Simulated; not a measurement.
# What PBE and PBE0 cost for H2S5

H2S5 has 7 atoms, and is taken here as neutral and with spin multiplicity 3, which need not be its ground state. A run at the PBE0-D4/def2-TZVP level (197 basis functions) took 23 s, on 4 threads of an Arm Neoverse V2. Every run below took under a minute.

Neighbour distances: S–S 2.09 to 2.10 Å, S–H 1.37 Å. Single points, computed with an electronic-structure code. Settings: def2-TZVP (197 functions); unrestricted; no search from other starts. Hardware for each run: 4 threads of an Arm Neoverse V2.
- PBE-D4 (started from an earlier run): 10 s; energy −1991.30895 hartree
- r²SCAN-D4 (started from an earlier run): 25 s; energy −1991.99951 hartree
- PBE0-D4: 23 s; energy −1991.43895 hartree

No ratio to PBE-D4 is drawn for r²SCAN-D4 or PBE0-D4, because of different settings or a start from an earlier run.

The PBE0-D4 run was launched with `dft run in.yaml --threads 4 --pin off --events-out ev --progress --plain --max-ram 3916MiB`.

Each time is the wall time of a single run on a host shared with other jobs, which makes it rough. The program was a development build of December 2026, and later builds may differ in speed. The results hold for the settings shown, and need not be converged.
